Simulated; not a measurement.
# Timings for Sn2Ge3: PBE and r²SCAN

The system is a crystal of composition Sn2Ge3. A run at the r²SCAN level (5 atoms, 12×12×12 k mesh) needed 67 s, on 1 thread of an Intel Xeon 6975P-C (Granite Rapids).

Cell: 5 atoms, space group R-3m, edges of 8.662 Å, angles of 27.1°, 23.73 Å³ per atom. Single points with forces and stress, run with an electronic-structure code. Settings: a 12×12×12 k mesh; no spin polarisation. Each one ran with 1 thread of an Intel Xeon 6975P-C (Granite Rapids).
- PBE (plane waves to 420 eV with PAW; also bands on a path, DOS, Bader charges, populations and fields on a grid): 2.2 min; no gap, pressure 0.0 GPa, largest force 0.001 eV/Å
- r²SCAN (plane waves to 500 eV with PAW): 67 s; no gap, pressure −2.1 GPa, largest force 0.121 eV/Å

No cost ratio is given, since the runs differ in settings.

The r²SCAN run was launched with `dft run input.yaml --threads 1 --pin off --max-ram 2560MiB --backend cpu --events-out ev --progress --plain --runs-dir out`.

Times are wall-clock times, each measured once on a shared host, where other jobs can slow it. The program was a development build of December 2026, and later builds may differ in speed. The results hold for the settings shown, and need not be converged.
